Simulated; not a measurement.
# Timings for CH5NOSi: LDA, CCSD(T) and more

CH5NOSi (SMILES N=C(O)[SiH3]) has 9 atoms, and is taken here as neutral and with spin multiplicity 1. A run at the CCSD(T)/def2-TZVPP level (205 basis functions) took 27 s, on 2 threads of an Intel Xeon 6975P-C (Granite Rapids). Every run below took under a minute.

Neighbour distances include: Si–C 1.90 Å, C–O 1.35 Å, C–N 1.26 Å, Si–H 1.48 Å. Single points, computed with an electronic-structure code. Each run used 2 threads of an Intel Xeon 6975P-C (Granite Rapids).

| Method | Basis | Energy (hartree) | Correlation energy (hartree) | HOMO–LUMO gap (eV) | Dipole (D) | Wall time | Notes |
| --- | --- | --- | --- | --- | --- | --- | --- |
| LDA | def2-TZVPP (205 functions) | −458.12470 | – | 4.93 | – | 0.80 s |  |
| revPBE-D4 | def2-TZVPP (205 functions) | −460.55670 | – | 5.04 | – | 1.2 s |  |
| B97M-V | def2-TZVPP (205 functions) | −460.53998 | – | 5.65 | – | 3.7 s |  |
| r²SCAN-D4 | def2-TZVPP (205 functions) | −460.53121 | – | 5.48 | 0.86 | 2.5 s | also forces |
| HSE06-D4 | def2-TZVPP (205 functions) | −460.32178 | – | 6.68 | – | 2.1 s |  |
| PBE0-D4 | def2-TZVPP (205 functions) | −460.33717 | – | 7.47 | – | 2.0 s |  |
| r²SCAN0-D4 | def2-TZVPP (205 functions) | −460.50093 | – | 7.77 | – | 2.6 s |  |
| PBE-QIDH | def2-TZVPP (205 functions) | −460.22044 | – | – | – | 3.3 s | 8 frozen orbitals |
| MP2 | def2-QZVPP (391 functions) | −459.88899 | −0.77962 | – | – | 14 s | 8 frozen orbitals |
| RPA@PBE | def2-TZVPP (205 functions) | −460.22968 | −1.19150 | – | – | 3.1 s | 8 frozen orbitals |
| CCSD(T) | def2-TZVPP (205 functions) | −459.88079 | −0.78843 | – | – | 27 s | 8 frozen orbitals |

With matching settings and hardware, PBE-QIDH/def2-TZVPP took about 2.6 times as long as revPBE-D4/def2-TZVPP, RPA@PBE/def2-TZVPP about 2.5 times and CCSD(T)/def2-TZVPP about 22 times. No ratio to revPBE-D4/def2-TZVPP is drawn for r²SCAN-D4/def2-TZVPP or MP2/def2-QZVPP, since the runs differ in settings.

The CCSD(T)/def2-TZVPP run was launched with `dft run in.yaml --threads 2 --pin off --events-out ev --progress --plain --max-ram 4352MiB`.

Each time is the wall time of a single run on a shared host, where other jobs can slow it. The program was a development build of December 2026, and later builds may differ in speed. Unless noted, its times include a search for a lower state from other starts. Results belong to these settings; their convergence is not shown here.
